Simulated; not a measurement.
# What PBEsol and CAM-B3LYP cost for C2H3F2I

C2H3F2I has 8 atoms, and is taken here with a charge of +1 and with spin multiplicity 2. A run at the CAM-B3LYP/ANO-RCC-VTZP level (230 basis functions) needed 38 s, on 4 threads of an AMD EPYC 7B13 (Zen 3).

Neighbour distances: C–I 2.15 Å, C–F 1.35 to 1.38 Å, C–C 1.50 Å, C–H 1.09 Å. Single point, computed with an electronic-structure code. Settings: ANO-RCC-VTZP (230 functions); restricted open-shell. CAM-B3LYP took 38 s on 4 threads of an AMD EPYC 7B13 (Zen 3). Result: energy −7393.57880 hartree.

Another geometry was used too. Neighbour distances: C–I 2.28 Å, C–F 1.17 to 1.31 Å, C–C 1.24 Å, C–H 0.92 to 1.16 Å. The geometry need not be a minimum. Single point, run with an electronic-structure code. Settings: def2-TZVPD (240 functions); unrestricted; core potential. PBEsol took 14 s on 4 threads of an AMD EPYC 7B13 (Zen 3). Result: energy −573.47196 hartree.

The CAM-B3LYP/ANO-RCC-VTZP run was launched with `dft run in.yaml --threads 4 --pin off --events-out ev --progress --plain --max-ram 10444MiB`.

Times are wall-clock times, each measured once on a host shared with other jobs, which makes it rough. The times of the program are those of a development build of December 2026. Unless noted, its times include a search for a lower state from other starts. The results hold for the settings shown, and need not be converged.
